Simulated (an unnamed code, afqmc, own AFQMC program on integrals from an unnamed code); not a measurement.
# CH4Cl2SSi at 9 levels of theory: results, times and hardware

CH4Cl2SSi has 9 atoms, and is taken here as neutral and with spin multiplicity 3, which need not be its ground state. A run at the CCSD(T)/def2-TZVPP level (255 basis functions) finished in 24 s in the unnamed code, on one NVIDIA H100 GPU and 1 thread of an AMD EPYC 7R13 (Zen 3).

Neighbour distances include: Si–Cl 2.06 Å, Si–S 2.11 Å, C–S 1.82 Å, Si–H 1.48 Å. The geometry need not be a minimum. Single points, computed with the unnamed code. Settings: unrestricted. Each one ran with one NVIDIA H100 GPU and 1 thread of an AMD EPYC 7R13 (Zen 3).

| Method | Basis | Energy (hartree) | Correlation energy (hartree) | Wall time | Notes |
| --- | --- | --- | --- | --- | --- |
| PBE | def2-TZVP (203 functions) | −1647.86733 | – | 4.3 s |  |
| r²SCAN | def2-TZVP (203 functions) | −1648.48083 | – | 8.0 s |  |
| B3LYP | def2-TZVP (203 functions) | −1648.67819 | – | 4.6 s |  |
| PBE0 | def2-TZVP (203 functions) | −1648.00188 | – | 3.6 s |  |
| ωB97M-V | def2-TZVP (203 functions) | −1648.49237 | – | 6.5 s |  |
| B2PLYP | def2-TZVP (203 functions) | −1648.05324 | – | 3.9 s | 21 frozen orbitals |
| MP2 | def2-QZVPP (457 functions) | −1646.63374 | −0.91294 | 12 s | 21 frozen orbitals |
| CCSD(T) | def2-TZVPP (255 functions) | −1646.61634 | −0.94660 | 24 s | 21 frozen orbitals |

No ratio to PBE/def2-TZVP is drawn for the higher levels, because of different settings or searches for a lower state.

The geometry is the same as above. Single point, computed with afqmc (an in-house AFQMC program). Settings: def2-SVP (106 functions); unrestricted; 32 correlated electrons; integrals made beforehand; AFQMC/CISD (phaseless, with the CISD trial state; statistical error 0.55 millihartree). Result: energy −1645.75092 hartree.

The CCSD(T)/def2-TZVPP run was launched with `dft run in.yaml --threads 1 --pin off --events-out ev --progress --plain --max-ram 24576MiB --backend cuda --devices 0, --max-vram 18GiB`.

Times are wall-clock times, each measured once on a host shared with other jobs, which makes it rough. Other jobs may have used the GPU too. The times of the unnamed code are those of a development build of December 2026. Unless noted, its times include a search for a lower state from other starts. Results belong to these settings; their convergence is not shown here.
